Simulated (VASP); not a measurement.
# CsTlF4 at 2 levels of theory: results, times and hardware

The system is a periodic cell of composition CsTlF4. A run at the r²SCAN level (24 atoms, 3×3×3 k mesh) took 27 min in VASP, with 1 MPI rank on an AMD EPYC 9R45 (Zen 5).

Cell: 24 atoms, space group Pbcm, edges of 6.564, 8.458 and 8.542 Å, angles of 90°, 19.76 Å³ per atom. Single points with forces and stress, run with VASP 6.6.1. Settings: no spin polarisation.

| Method | Basis | k mesh | Gap (eV) | Pressure (GPa) | Largest force (eV/Å) | Wall time | Hardware | Notes |
| --- | --- | --- | --- | --- | --- | --- | --- | --- |
| PBE | PAW (Cs_sv, F, Tl_d), 600 eV | 4×2×2 | 2.89 | 2.8 | 0.326 | 17 min | 1 MPI rank, Intel Xeon |  |
| r²SCAN | PAW (Cs_sv, F, Tl_d), 520 eV | 3×3×3 | 3.39 | 0.1 | 0.024 | 27 min | 1 MPI rank, AMD EPYC 9R45 (Zen 5) | also field gradients |

No cost ratio is given, since the runs differ in hardware and settings. The time of r²SCAN includes a first step with PBE, which took 6.0 min.

Each step of the r²SCAN run was launched with `mpirun -np 1 vasp_std > vasp.out`.

Times are wall-clock times, each measured once on a host shared with other jobs, which makes it rough. Gaps are read on the k mesh, which can miss the band edges. Results belong to these settings; their convergence is not shown here.
